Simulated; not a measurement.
Li2Sn at 4 levels of theory: results, times and hardware

Li2Sn has 3 atoms, and is taken here as neutral and with spin multiplicity 1. A run at the CCSD(T)/def2-TZVPPD level (100 basis functions) took 2.3 s, on 4 threads of an Arm Neoverse V1, building on an earlier run. Every run below took under ten seconds.

Neighbour distances: Li–Sn 2.71 Å. Single points, computed with an electronic-structure code. Settings: core potential. Each one ran with 4 threads of an Arm Neoverse V1.

Method     Basis                        Energy (hartree)  Correlation energy (hartree)  HOMO–LUMO gap (eV)  Wall time  Notes
PBE-D4     def2-TZVPD (90 functions)    −229.27256        –                             0.14                0.60 s     no search from other starts; started from an earlier run
r²SCAN-D4  def2-TZVPD (90 functions)    −229.38281        –                             0.35                1.1 s      no search from other starts; started from an earlier run
PBE0-D4    def2-TZVPD (90 functions)    −229.28660        –                             1.58                0.70 s
CCSD(T)    def2-TZVPPD (100 functions)  −228.64093        −0.40751                      –                   2.3 s      4 frozen orbitals; no search from other starts; started from an earlier run

No ratio to PBE-D4/def2-TZVPD is drawn for r²SCAN-D4/def2-TZVPD, PBE0-D4/def2-TZVPD or CCSD(T)/def2-TZVPPD, because of different settings or a start from an earlier run.

The CCSD(T)/def2-TZVPPD run was launched with:
    dft run in.yaml --threads 4 --pin off --events-out ev --progress --plain --max-ram 3916MiB

Each time is the wall time of a single run on a host shared with other jobs, which makes it rough. The times of the program are those of a development build of December 2026. Unless noted, its times include a search for a lower state from other starts. The results hold for the settings shown, and need not be converged.
